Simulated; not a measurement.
# How long does r²SCAN take for CH5AlSeSn?

CH5AlSeSn has 9 atoms, and is taken here as neutral and with spin multiplicity 1. A run at the r²SCAN-D4/def2-SVP level (115 basis functions) finished in 3.6 s, on 2 threads of an Arm Neoverse V1. Every run below took under ten seconds.

Neighbour distances include: Sn–Se 2.57 Å, Sn–C 2.21 Å, Al–Se 2.51 Å, C–Se 1.98 Å. Single points, computed with an electronic-structure code. Each one ran with 2 threads of an Arm Neoverse V1.

| Method | Basis | Energy (hartree) | Wall time | Notes |
| --- | --- | --- | --- | --- |
| r²SCAN-D4 | def2-SVP (115 functions) | −2899.03741 | 3.6 s | no search from other starts; core potential |
| HF | STO-3G (64 functions) | −8616.19158 | 0.91 s |  |

No ratio is drawn from the two times, since the runs differ in settings.

The r²SCAN-D4/def2-SVP run was launched with `dft run input.yaml --threads 2 --pin off --max-ram 4350MiB --events-out events.jsonl --progress --plain --runs-dir runs`.

Times are wall-clock times, each measured once on a shared host, where other jobs can slow it. The program was a development build of December 2026, and later builds may differ in speed. Unless noted, its times include a search for a lower state from other starts. The results hold for the settings shown, and need not be converged.
